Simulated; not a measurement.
# Al7F6 at 3 levels of theory: results, times and hardware

Al7F6 has 13 atoms, and is taken here as neutral and with spin multiplicity 2. A run at the PBE0-D4/def2-SVP level (210 basis functions) needed 20 s, on 4 threads of an Arm Neoverse V2, building on an earlier run. Every run below took under five minutes.

Neighbour distances: Al–Al 2.84 to 2.95 Å, Al–F 1.86 to 2.02 Å. Single points, run with an electronic-structure code. Settings: def2-SVP (210 functions); unrestricted; no search from other starts; started from an earlier run. Each run used 4 threads of an Arm Neoverse V2.
- PBE-D4 (also forces): 10 s; energy −2294.04316 hartree, dipole 1.01 D
- r²SCAN-D4: 63 s; energy −2295.07969 hartree
- PBE0-D4: 20 s; energy −2294.17072 hartree

No ratio to PBE-D4 is drawn for r²SCAN-D4 or PBE0-D4, since the runs differ in settings.

The PBE0-D4 run was launched with `dft run in.yaml --threads 4 --pin off --events-out ev --progress --plain --max-ram 6963MiB`.

Each time is the wall time of a single run on a host shared with other jobs, which makes it rough. The times of the program are those of a development build of December 2026. The results hold for the settings shown, and need not be converged.
